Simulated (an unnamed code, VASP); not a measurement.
LaPd3 at 2 levels of theory: results, times and hardware

The system is a periodic cell of composition LaPd3. A run at the r²SCAN level (32 atoms, 3×3×3 k mesh) needed 37 min in VASP, with 1 MPI rank on an Intel Xeon (Emerald Rapids).

Cell: 32 atoms, space group Pm-3m, edges of 8.460 Å, angles of 90°, 18.92 Å³ per atom. Single point with forces and stress, run with the unnamed code. Settings: plane waves to 420 eV with PAW; a 3×3×3 k mesh; no spin polarisation; PBE on 8 threads of an Intel Xeon 6975P-C (Granite Rapids). Result: no gap, pressure 0.4 GPa.

Another cell: 32 atoms, space group Pm-3m, edges of 8.401 Å, angles of 90°, 18.53 Å³ per atom. Single point, run with VASP 6.6.1. Settings: plane waves to 550 eV with PAW (La, Pd); a 3×3×3 k mesh; no spin polarisation. r²SCAN took 37 min with 1 MPI rank on an Intel Xeon (Emerald Rapids). Result: no gap, pressure 0.6 GPa.

The time of r²SCAN includes a first step with PBE, which took 14 min.

Each step of the r²SCAN run was launched with:
    mpirun -np 1 vasp_std > vasp.out

Each time is the wall time of a single run on a shared host, where other jobs can slow it. The unnamed code was a development build of December 2026. Results belong to these settings; their convergence is not shown here.
